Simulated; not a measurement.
# How long does PBE0 take for Ca4Se4?

Ca4Se4 has 8 atoms, and is taken here as neutral and with spin multiplicity 3, which need not be its ground state. A run at the PBE0-D4/def2-SVP level (224 basis functions) finished in 2.6 min, on 4 threads of an AMD EPYC 7B13 (Zen 3). Every run below took under ten minutes.

Neighbour distances: Ca–Se 2.81 to 2.82 Å, Ca–Ca 3.64 to 3.65 Å. Single points, run with an electronic-structure code. Settings: def2-SVP (224 functions); unrestricted; no search from other starts. Each run used 4 threads of an AMD EPYC 7B13 (Zen 3).

| Method | Energy (hartree) | Wall time | Notes |
| --- | --- | --- | --- |
| PBE-D4 | −12313.23255 | 59 s | started from an earlier run |
| PBE0-D4 | −12313.71151 | 2.6 min |  |
| r²SCAN0-D4 | −12315.35564 | 6.0 min | started from an earlier run |

No ratio to PBE-D4 is drawn for PBE0-D4 or r²SCAN0-D4, because of different settings or a start from an earlier run.

The PBE0-D4 run was launched with `dft run in.yaml --threads 4 --pin off --events-out ev --progress --plain --max-ram 6963MiB`.

Each time is the wall time of a single run on a host shared with other jobs, which makes it rough. The program was a development build of December 2026, and later builds may differ in speed. Results belong to these settings; their convergence is not shown here.
